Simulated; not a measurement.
# Timings for BSi2NH7Cl: LDA, CCSD(T) and more

BSi2NH7Cl (SMILES BN([SiH3])[SiH2]Cl) has 12 atoms, and is taken here as neutral and with spin multiplicity 1. A run at the CCSD(T)/def2-TZVPP level (286 basis functions) took 2.8 min, on 4 threads of an Arm Neoverse V2. Every run below took under five minutes.

Neighbour distances include: Si–Cl 2.06 Å, Si–N 1.73 to 1.76 Å, B–N 1.41 Å, Si–H 1.48 Å. Single points, run with an electronic-structure code. Each run used 4 threads of an Arm Neoverse V2.

| Method | Basis | Energy (hartree) | Correlation energy (hartree) | HOMO–LUMO gap (eV) | Dipole (D) | Wall time | Notes |
| --- | --- | --- | --- | --- | --- | --- | --- |
| LDA | def2-TZVPP (286 functions) | −1118.57917 | – | 5.43 | – | 1.4 s |  |
| BLYP-D4 | def2-TZVPP (286 functions) | −1123.14750 | – | 5.69 | – | 2.5 s |  |
| B97M-V | def2-TZVPP (286 functions) | −1122.91312 | – | 6.28 | – | 10 s |  |
| r²SCAN-D4 | def2-TZVPP (286 functions) | −1123.04605 | – | 6.31 | 1.07 | 5.5 s | also forces |
| CAM-B3LYP-D4 | def2-TZVPP (286 functions) | −1123.17399 | – | 10.31 | – | 4.2 s |  |
| HSE06-D4 | def2-TZVPP (286 functions) | −1122.65695 | – | 7.12 | – | 3.9 s |  |
| PBE0-D4 | def2-TZVPP (286 functions) | −1122.68381 | – | 7.90 | – | 3.4 s |  |
| PBE-QIDH | def2-TZVPP (286 functions) | −1122.41630 | – | – | – | 6.0 s | 17 frozen orbitals |
| MP2 | def2-QZVPP (534 functions) | −1121.61752 | −0.80665 | – | – | 24 s | 17 frozen orbitals |
| RPA@PBE | def2-TZVPP (286 functions) | −1122.03167 | −1.32391 | – | – | 5.5 s | 17 frozen orbitals |
| CCSD(T) | def2-TZVPP (286 functions) | −1121.62046 | −0.84513 | – | – | 2.8 min | 17 frozen orbitals |

With matching settings and hardware, PBE-QIDH/def2-TZVPP took about 4.1 times as long as LDA/def2-TZVPP, RPA@PBE/def2-TZVPP about 3.8 times and CCSD(T)/def2-TZVPP about 120 times. No ratio to LDA/def2-TZVPP is drawn for r²SCAN-D4/def2-TZVPP or MP2/def2-QZVPP, since the runs differ in settings.

The CCSD(T)/def2-TZVPP run was launched with `dft run in.yaml --threads 4 --pin off --events-out ev --progress --plain --max-ram 10444MiB`.

Each time is the wall time of a single run on a host shared with other jobs, which makes it rough. The program was a development build of December 2026, and later builds may differ in speed. Unless noted, its times include a search for a lower state from other starts. The results hold for the settings shown, and need not be converged.
